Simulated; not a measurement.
# How long does CCSD(T) take for C2H4Be?

C2H4Be (SMILES [BeH][CH]=C) has 7 atoms, and is taken here as neutral and with spin multiplicity 1. A run at the CCSD(T)/def2-TZVPP level (137 basis functions) finished in 15 s, on 1 thread of an Arm Neoverse V1.

Neighbour distances: C–C 1.34 Å, Be–C 1.68 Å, C–H 1.09 to 1.10 Å, Be–H 1.33 Å. Single points, run with an electronic-structure code. Hardware for each run: 1 thread of an Arm Neoverse V1.
- PBE0 (def2-TZVPD, 132 functions; also forces): 2.8 s; energy −93.21417 hartree, HOMO–LUMO gap 6.81 eV, dipole 0.74 D
- CCSD(T) (def2-TZVPP, 137 functions; 2 frozen orbitals): 15 s; energy −93.14082 hartree, correlation energy −0.44780 hartree

No cost ratio is given, since the runs differ in settings.

Another geometry was used too. Neighbour distances: C–C 1.33 Å, Be–C 1.70 Å, C–H 1.08 to 1.09 Å, Be–H 1.28 Å. Single point, computed with an electronic-structure code. Settings: def2-SVP (57 functions); no search from other starts. r²SCAN-D4 took 1.3 s on 1 thread of an Arm Neoverse V1. Result: energy −93.17299 hartree.

The CCSD(T)/def2-TZVPP run was launched with `dft run input.yaml --threads 1 --pin off --max-ram 2610MiB --events-out events.jsonl --progress --plain --runs-dir runs`.

Times are wall-clock times, each measured once on a shared host, where other jobs can slow it. The times of the program are those of a development build of December 2026. Unless noted, its times include a search for a lower state from other starts. The results hold for the settings shown, and need not be converged.
